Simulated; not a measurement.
# Al11BiN12: results and run times by method

The system is a supercell of composition Al11BiN12 with a charge of +2 per cell. A run at the HSE06 level (24 atoms, 1×1×1 shifted k mesh) finished in 6.4 s, on one NVIDIA H100 GPU and 4 threads of an AMD EPYC 7R13 (Zen 3). Every run below took under ten seconds.

Cell: 24 atoms, edges of 6.191, 6.191 and 9.287 Å, angles of 60°, 10.49 Å³ per atom. Single points with forces, populations and analysis of states, computed with an electronic-structure code. Settings: a 1×1×1 shifted k mesh; no spin polarisation; symmetry off.
- r²SCAN (plane waves to 500 eV with PAW): 6.0 s on 4 threads of an AMD EPYC 7R13 (Zen 3); gap 2.71 eV, largest force 0.162 eV/Å
- HSE06 (plane waves to 420 eV with PAW): 6.4 s on one NVIDIA H100 GPU and 4 threads of an AMD EPYC 7R13 (Zen 3); gap 3.80 eV, largest force 0.367 eV/Å

No ratio is drawn from the two times, since the runs differ in hardware and settings. At one k point in this cell, the results of HSE06 may be off.

The HSE06 run was launched with `dft run in.yaml --threads 4 --pin off --max-ram 42750MiB --runs-dir r --events-out ev --progress --plain --backend cuda --devices 0, --max-vram 37GiB`.

Each time is the wall time of a single run on a shared host, where other jobs can slow it. Other jobs may have used the GPU too. The times of the program are those of a development build of December 2026. Gaps lie between the cell's highest filled and lowest empty level on the k mesh. The 1×1×1 mesh is coarse, and a denser one would cost more. The results hold for the settings shown, and need not be converged.
